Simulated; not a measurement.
# The cost of calculations on H2TeSe

H2TeSe has 4 atoms, and is taken here as neutral and with spin multiplicity 1. A run at the CCSD(T)/def2-TZVPP level (126 basis functions) finished in 13 s, on 2 threads of an Arm Neoverse V1.

Neighbour distances: Te–Se 2.39 Å, Te–H 1.69 Å. Single points, run with an electronic-structure code. Settings: def2-TZVPP (126 functions); core potential. Each run used 2 threads of an Arm Neoverse V1.

| Method | Energy (hartree) | Correlation energy (hartree) | HOMO–LUMO gap (eV) | Wall time | Notes |
| --- | --- | --- | --- | --- | --- |
| PBE-D4 | −2670.39043 | – | – | 1.5 s |  |
| r²SCAN-D4 | −2670.84735 | – | – | 3.9 s |  |
| B3LYP-D4 | −2670.88641 | – | – | 2.3 s |  |
| PBE0-D4 | −2670.48176 | – | 4.63 | 2.1 s |  |
| ωB97M-V | −2670.57812 | – | – | 8.0 s |  |
| CCSD(T) | −2668.73292 | −0.75527 | – | 13 s | 13 frozen orbitals |

With matching settings and hardware, r²SCAN-D4 took about 2.6 times as long as PBE-D4, ωB97M-V about 5.3 times and CCSD(T) about 8.6 times.

The CCSD(T) run was launched with `dft run in.yaml --threads 2 --pin off --events-out ev --progress --plain --max-ram 4352MiB`.

Each time is the wall time of a single run on a shared host, where other jobs can slow it. The times of the program are those of a development build of December 2026. Unless noted, its times include a search for a lower state from other starts. Results belong to these settings; their convergence is not shown here.
